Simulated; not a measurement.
# The cost of calculations on C2H3Si

C2H3Si has 6 atoms, and is taken here with a charge of +1 and with spin multiplicity 1. A geometry optimisation at the PBE0-D4/def2-TZVP level (117 basis functions) needed 40 s, on 2 threads of an Arm Neoverse V1. Every run below took under a minute.

Neighbour distances at the start: Si–C 2.05 Å, C–C 1.25 Å, Si–H 1.54 Å, C–H 1.09 to 1.11 Å. Geometry optimisation, run with an electronic-structure code. Settings: def2-TZVP (117 functions). PBE0-D4 took 40 s on 2 threads of an Arm Neoverse V1. Result: energy −366.95946 hartree.

Neighbour distances at the start: Si–C 1.74 Å, C–C 1.21 Å, Si–H 1.47 Å, C–H 1.06 to 1.07 Å. Geometry optimisation, run with an electronic-structure code. Settings: def2-SVP (61 functions). PBE-D4 took 9.5 s on 2 threads of an Arm Neoverse V1. Result: energy −366.66565 hartree.

The PBE0-D4/def2-TZVP run was launched with `dft run in.yaml --threads 2 --pin off --events-out ev --progress --plain --max-ram 4352MiB`.

Times are wall-clock times, each measured once on a shared host, where other jobs can slow it. The program was a development build of December 2026, and later builds may differ in speed. Unless noted, its times include a search for a lower state from other starts. Results belong to these settings; their convergence is not shown here.
